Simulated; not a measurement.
# The cost of calculations on C21H4F8N4OOs

C21H4F8N4OOs has 39 atoms, and is taken here with a charge of −1 and with spin multiplicity 2. A run at the PBE0-D4/def2-TZVP level (1118 basis functions) finished in 23 s, on one NVIDIA H100 GPU and 4 threads of an AMD EPYC 7R13 (Zen 3). Every run below took under a minute.

Neighbour distances include: Os–N 2.06 Å, Os–C 1.80 Å, C–F 1.32 Å, C–O 1.17 Å. Single points, computed with an electronic-structure code. Settings: def2-TZVP (1118 functions); unrestricted; no search from other starts; density fitting; core potential. Hardware for each run: one NVIDIA H100 GPU and 4 threads of an AMD EPYC 7R13 (Zen 3).
- PBE-D4 (started from an earlier run): 17 s; energy −1985.36473 hartree
- r²SCAN-D4 (started from an earlier run): 17 s; energy −1986.42227 hartree
- PBE0-D4: 23 s; energy −1985.28796 hartree

No ratio to PBE-D4 is drawn for r²SCAN-D4 or PBE0-D4, because of different settings or a start from an earlier run.

The PBE0-D4 run was launched with `dft run in.yaml --threads 4 --pin off --events-out ev --progress --plain --max-ram 46080MiB --backend cuda --devices 0, --max-vram 37GiB`.

Times are wall-clock times, each measured once on a shared host, where other jobs can slow it. Other jobs may have used the GPU too. The times of the program are those of a development build of December 2026. The results hold for the settings shown, and need not be converged.
